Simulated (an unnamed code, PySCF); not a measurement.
# Timings for C5H3ClOS: PBE and more

C5H3ClOS (SMILES O=C(Cl)c1ccsc1) has 11 atoms, and is taken here as neutral and with spin multiplicity 1.

Neighbour distances include: C–Cl 1.79 Å, C–S 1.70 to 1.72 Å, C–O 1.19 Å, C–C 1.36 to 1.47 Å. NMR calculations, run with PySCF 2.14.0 (with in-house routines). Settings: pcSseg-1 (165 functions); density fitting.

| Method | Mean C shielding (ppm) | Mean H shielding (ppm) | HOMO–LUMO gap (eV) | Wall time | Hardware |
| --- | --- | --- | --- | --- | --- |
| BP86 | 37.3 | 23.74 | 3.81 | 15 s | 1 thread, AMD EPYC 9B45 (Zen 5) |
| PBE | 37.9 | 23.67 | 3.82 | 15 s | 1 thread, AMD EPYC 9B45 (Zen 5) |
| B97-2 | 41.9 | 23.73 | 5.41 | 9.0 s | 1 thread, AMD EPYC 9B45 (Zen 5) |
| LC-ωPBE | 38.4 | 23.51 | 10.41 | 19 s | 1 thread, AMD EPYC 9B45 (Zen 5) |
| PBE0 | 39.5 | 23.56 | 5.71 | 18 s | 1 thread, Arm Neoverse V1 |

With matching settings and hardware, LC-ωPBE took about 1.2 times as long as PBE. No ratio to PBE is drawn for PBE0, since the runs differ in hardware.

Another geometry was used too. Neighbour distances include: C–Cl 1.82 Å, C–S 1.71 to 1.73 Å, C–O 1.19 Å, C–C 1.37 to 1.47 Å. Single points, run with the unnamed code. Hardware for each run: 4 threads of an Arm Neoverse V1.

| Method | Basis | Energy (hartree) | Correlation energy (hartree) | Notes |
| --- | --- | --- | --- | --- |
| MP2 | def2-TZVPP (312 functions) | −1124.46582 | −1.37497 | 16 frozen orbitals |
| CCSD(T) | def2-SVP (135 functions) | −1123.66869 | −1.18128 | 16 frozen orbitals |

Another geometry was used too. Neighbour distances include: C–Cl 1.78 Å, C–S 1.70 to 1.73 Å, C–O 1.19 Å, C–C 1.35 to 1.45 Å. Single point, computed with the unnamed code. Settings: def2-SVP (135 functions); no search from other starts. r²SCAN-D4 result: energy −1125.29001 hartree.

The CCSD(T)/def2-SVP run was launched with `dft run input.yaml --threads 4 --pin off --max-ram 7830MiB --events-out events.jsonl --progress --plain --runs-dir runs`.

Times are wall-clock times, each measured once on a shared host, where other jobs can slow it. The unnamed code was a development build of December 2026. The results hold for the settings shown, and need not be converged.
